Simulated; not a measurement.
The cost of calculations on SiH2SO

SiH2SO has 5 atoms, and is taken here as neutral and with spin multiplicity 1. A run at the CCSD(T)/def2-TZVPP level (143 basis functions) took 11 s, on 2 threads of an Arm Neoverse V1.

Neighbour distances: Si–O 1.51 Å, S–H 1.34 to 1.35 Å. No bond of normal length joins SiO and H2S, which come within 2.12 Å. Single points, run with an electronic-structure code. Settings: def2-TZVPP (143 functions). Each run used 2 threads of an Arm Neoverse V1.

Method     Energy (hartree)  Correlation energy (hartree)  HOMO–LUMO gap (eV)  Wall time  Notes
PBE-D4     −763.77964        –                             –                   1.1 s
r²SCAN-D4  −764.07829        –                             –                   2.4 s
B3LYP-D4   −764.22174        –                             –                   1.4 s
PBE0-D4    −763.82818        –                             4.48                1.3 s
ωB97M-V    −764.11551        –                             –                   4.6 s
CCSD(T)    −763.13227        −0.57939                      –                   11 s       11 frozen orbitals

At the same numerical settings on the same kind of machine, r²SCAN-D4 took about 2.2 times as long as PBE-D4, ωB97M-V about 4.3 times and CCSD(T) about 10 times.

The CCSD(T) run was launched with:
    dft run in.yaml --threads 2 --pin off --events-out ev --progress --plain --max-ram 4352MiB

Each time is the wall time of a single run on a host shared with other jobs, which makes it rough. The times of the program are those of a development build of December 2026. Unless noted, its times include a search for a lower state from other starts. The results hold for the settings shown, and need not be converged.
